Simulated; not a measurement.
C3H2BrFN2 at 3 levels of theory: results, times and hardware

C3H2BrFN2 (SMILES Fc1cc(Br)[nH]n1) has 9 atoms, and is taken here as neutral and with spin multiplicity 1. A run at the CCSD(T)/def2-SVP level (126 basis functions) needed 70 s, on 2 threads of an Intel Xeon at 2.5 GHz (Skylake/Cascade Lake).

Neighbour distances include: C–Br 1.86 Å, C–F 1.32 Å, N–N 1.35 Å, C–N 1.32 to 1.36 Å. Single points, run with an electronic-structure code. Each run used 2 threads of an Intel Xeon at 2.5 GHz (Skylake/Cascade Lake).

Method   Basis                       Energy (hartree)  Correlation energy (hartree)  Wall time  Notes
MP2      def2-TZVPP (262 functions)  −2896.99301       −1.39188                      30 s       15 frozen orbitals
CCSD(T)  def2-SVP (126 functions)    −2896.08573       −1.18157                      70 s       15 frozen orbitals

No cost ratio is given, since the runs differ in settings.

Another geometry was used too. Neighbour distances include: C–Br 1.87 Å, C–F 1.32 Å, N–N 1.33 Å, C–N 1.32 to 1.35 Å. Single point, computed with an electronic-structure code. Settings: def2-SVP (126 functions); no search from other starts. r²SCAN-D4 took 5.4 s on 2 threads of an Intel Xeon at 2.5 GHz (Skylake/Cascade Lake). Result: energy −2898.26638 hartree, HOMO–LUMO gap 5.46 eV.

The CCSD(T)/def2-SVP run was launched with:
    dft run input.yaml --threads 2 --pin off --max-ram 5220MiB --events-out events.jsonl --progress --plain --runs-dir runs

Times are wall-clock times, each measured once on a host shared with other jobs, which makes it rough. The program was a development build of December 2026, and later builds may differ in speed. Unless noted, its times include a search for a lower state from other starts. Results belong to these settings; their convergence is not shown here.
